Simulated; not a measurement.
# How long does r²SCAN take for YPb?

The system is a crystal of composition YPb. A run at the r²SCAN level (2 atoms, 10×10×10 k mesh) took 4.3 s, on 2 threads of an Arm Neoverse V1. Every run below took under a minute.

Cell: 2 atoms, space group Pm-3m, edges of 3.867 Å, angles of 90°, 28.91 Å³ per atom. Single points with forces and stress, computed with an electronic-structure code. Settings: no spin polarisation. Each one ran with 2 threads of an Arm Neoverse V1.

| Method | Basis | k mesh | Gap (eV) | Pressure (GPa) | Wall time |
| --- | --- | --- | --- | --- | --- |
| PBE | PAW, 420 eV | 6×6×6 | none | 0.0 | 0.81 s |
| r²SCAN | PAW, 500 eV | 10×10×10 | none | −0.3 | 4.3 s |

No ratio is drawn from the two times, since the runs differ in settings.

Starting cell: 2 atoms, space group Pm-3m, edges of 3.790 Å, angles of 90°, 27.22 Å³ per atom. Relaxation of cell and atoms, computed with an electronic-structure code. Settings: plane waves to 500 eV with PAW; a 12×12×12 k mesh; no spin polarisation. r²SCAN took 51 s on 1 thread of an Arm Neoverse V2. Result: relaxed volume 28.65 Å³/atom, no gap.

The r²SCAN (single point) run was launched with `dft run input.yaml --threads 2 --pin off --max-ram 2662MiB --backend cpu --events-out ev --progress --plain --runs-dir out`.

Each time is the wall time of a single run on a shared host, where other jobs can slow it. The times of the program are those of a development build of December 2026. Results belong to these settings; their convergence is not shown here.
